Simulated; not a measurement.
# The cost of calculations on C5H7F3Si

C5H7F3Si (SMILES C#CC([SiH2]C)C(F)(F)F) has 16 atoms, and is taken here as neutral and with spin multiplicity 1. A run at the CCSD(T)/def2-SVP level (165 basis functions) needed 6.3 min, on 2 threads of an AMD EPYC (Zen 3). Every run below took under ten minutes.

Neighbour distances include: Si–C 1.88 to 1.95 Å, C–F 1.35 to 1.36 Å, C–C 1.22 to 1.53 Å, Si–H 1.50 Å. Single points, run with an electronic-structure code. Hardware for each run: 2 threads of an AMD EPYC (Zen 3).
- MP2 (def2-TZVPP, 388 functions; 13 frozen orbitals): 83 s; energy −782.51032 hartree, correlation energy −1.67376 hartree
- CCSD(T) (def2-SVP, 165 functions; 13 frozen orbitals): 6.3 min; energy −781.56122 hartree, correlation energy −1.41512 hartree

No ratio is drawn from the two times, since the runs differ in settings.

Another geometry was used too. Neighbour distances include: Si–C 1.89 to 1.93 Å, C–F 1.34 to 1.35 Å, C–C 1.20 to 1.50 Å, Si–H 1.46 Å. Single point, computed with an electronic-structure code. Settings: def2-SVP (165 functions); no search from other starts. r²SCAN-D4 took 12 s on 2 threads of an AMD EPYC (Zen 3). Result: energy −782.98522 hartree, HOMO–LUMO gap 6.78 eV.

The CCSD(T)/def2-SVP run was launched with `dft run input.yaml --threads 2 --pin off --max-ram 5220MiB --events-out events.jsonl --progress --plain --runs-dir runs`.

Each time is the wall time of a single run on a host shared with other jobs, which makes it rough. The program was a development build of December 2026, and later builds may differ in speed. Unless noted, its times include a search for a lower state from other starts. Results belong to these settings; their convergence is not shown here.
